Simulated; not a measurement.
# How long does CCSD(T) take for AgH2S?

AgH2S (SMILES S.[Ag+]) has 4 atoms, and is taken here with a charge of +1 and with spin multiplicity 1. A run at the CCSD(T)/def2-TZVPPD level (141 basis functions) took 9.0 s, on 2 threads of an Arm Neoverse V1. Every run below took under ten seconds.

Neighbour distances: S–H 1.35 Å. No bond of normal length joins Ag and H2S, which come within 3.64 Å. Single points, run with an electronic-structure code. Settings: def2-TZVPPD (141 functions); core potential. Each run used 2 threads of an Arm Neoverse V1.
- PBE-D4: 1.3 s; energy −545.95377 hartree
- r²SCAN-D4: 2.7 s; energy −546.13264 hartree
- B3LYP-D4: 1.9 s; energy −546.19623 hartree
- PBE0-D4: 1.6 s; energy −545.97546 hartree, HOMO–LUMO gap 3.22 eV
- ωB97M-V: 6.5 s; energy −546.02862 hartree
- CCSD(T) (5 frozen orbitals): 9.0 s; energy −545.44221 hartree, correlation energy −0.83264 hartree

With matching settings and hardware, r²SCAN-D4 took about 2.0 times as long as PBE-D4, ωB97M-V about 5.0 times and CCSD(T) about 6.9 times.

The CCSD(T) run was launched with `dft run in.yaml --threads 2 --pin off --events-out ev --progress --plain --max-ram 5222MiB`.

Times are wall-clock times, each measured once on a shared host, where other jobs can slow it. The times of the program are those of a development build of December 2026. Unless noted, its times include a search for a lower state from other starts. Results belong to these settings; their convergence is not shown here.
